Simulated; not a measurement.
# CH6GeO3: results and run times by method

CH6GeO3 (SMILES OC[O][GeH2][OH]) has 11 atoms, and is taken here as neutral and with spin multiplicity 1. A run at the r²SCAN-D4/def2-SVP level (118 basis functions) finished in 1.1 s, on 2 threads of an Intel Xeon 6975P-C (Granite Rapids). Every run below took under ten seconds.

Neighbour distances include: Ge–O 1.72 to 1.78 Å, C–O 1.39 Å, Ge–H 1.50 to 1.51 Å, O–H 0.96 Å. Single points, run with an electronic-structure code. Hardware for each run: 2 threads of an Intel Xeon 6975P-C (Granite Rapids).
- r²SCAN-D4 (def2-SVP, 118 functions; no search from other starts): 1.1 s; energy −2343.80707 hartree, HOMO–LUMO gap 7.24 eV
- HF (STO-3G, 44 functions): 0.16 s; energy −2314.19688 hartree

No cost ratio is given, since the runs differ in settings.

The r²SCAN-D4/def2-SVP run was launched with `dft run input.yaml --threads 2 --pin off --max-ram 5220MiB --events-out events.jsonl --progress --plain --runs-dir runs`.

Each time is the wall time of a single run on a shared host, where other jobs can slow it. The times of the program are those of a development build of December 2026. Unless noted, its times include a search for a lower state from other starts. Results belong to these settings; their convergence is not shown here.
